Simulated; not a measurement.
As2H3 at 13 levels of theory: results, times and hardware

As2H3 has 5 atoms, and is taken here as neutral and with spin multiplicity 2. A run at the CCSDT(Q)/cc-pVDZ level (69 basis functions) took 97 s, on 1 thread of an Arm Neoverse V1.

Neighbour distances: As–As 2.42 Å, As–H 1.52 to 1.53 Å. The geometry need not be a minimum. Single points, run with an electronic-structure code. Settings: unrestricted. Each run used 1 thread of an Arm Neoverse V1.

Method    Basis                    Energy (hartree)  Correlation energy (hartree)  Wall time  Notes
LDA       cc-pVDZ (69 functions)   −4466.85918       –                             1.9 s
PBE       cc-pVDZ (69 functions)   −4472.79335       –                             3.2 s
r²SCAN    cc-pVDZ (69 functions)   −4473.45049       –                             7.5 s
HF        cc-pVDZ (69 functions)   −4470.07597       –                             2.8 s
B3LYP     cc-pVDZ (69 functions)   −4473.55882       –                             4.5 s
PBE0      cc-pVDZ (69 functions)   −4472.92716       –                             4.9 s
ωB97M-V   cc-pVDZ (69 functions)   −4473.20826       –                             22 s
B2PLYP    cc-pVDZ (69 functions)   −4472.62048       –                             4.9 s      28 frozen orbitals
MP2       def2-SVP (79 functions)  −4469.78617       −0.20692                      2.5 s      28 frozen orbitals
RPA@PBE   cc-pVDZ (69 functions)   −4470.43586       −0.39549                      3.8 s      28 frozen orbitals
CCSD(T)   cc-pVDZ (69 functions)   −4470.32679       −0.25082                      7.5 s      28 frozen orbitals
CCSDT(Q)  cc-pVDZ (69 functions)   −4470.32831       −0.25233                      97 s       28 frozen orbitals

No ratio to PBE/cc-pVDZ is drawn for the higher levels, because of different settings or searches for a lower state. CCSDT(Q)/cc-pVDZ lies 1.52 millihartree below CCSD(T)/cc-pVDZ.

Another geometry was used too. Neighbour distances: As–As 2.70 Å, As–H 1.52 to 1.53 Å. The geometry need not be a minimum. Single points, run with an electronic-structure code. Settings: cc-pVDZ (69 functions). Each run used 1 thread of an Arm Neoverse V1.

Method          Energy (hartree)  Wall time  Notes
PBE             −4472.78647       3.1 s      unrestricted
SC-NEVPT2(3,3)  −4470.27790       5.5 s      frozen core; restricted open-shell

No cost ratio is given, since the runs differ in settings.

The CCSDT(Q)/cc-pVDZ run was launched with:
    dft run in.yaml --threads 1 --pin off --events-out ev --progress --plain --max-ram 2393MiB

Times are wall-clock times, each measured once on a shared host, where other jobs can slow it. The program was a development build of December 2026, and later builds may differ in speed. Unless noted, its times include a search for a lower state from other starts. Results belong to these settings; their convergence is not shown here.
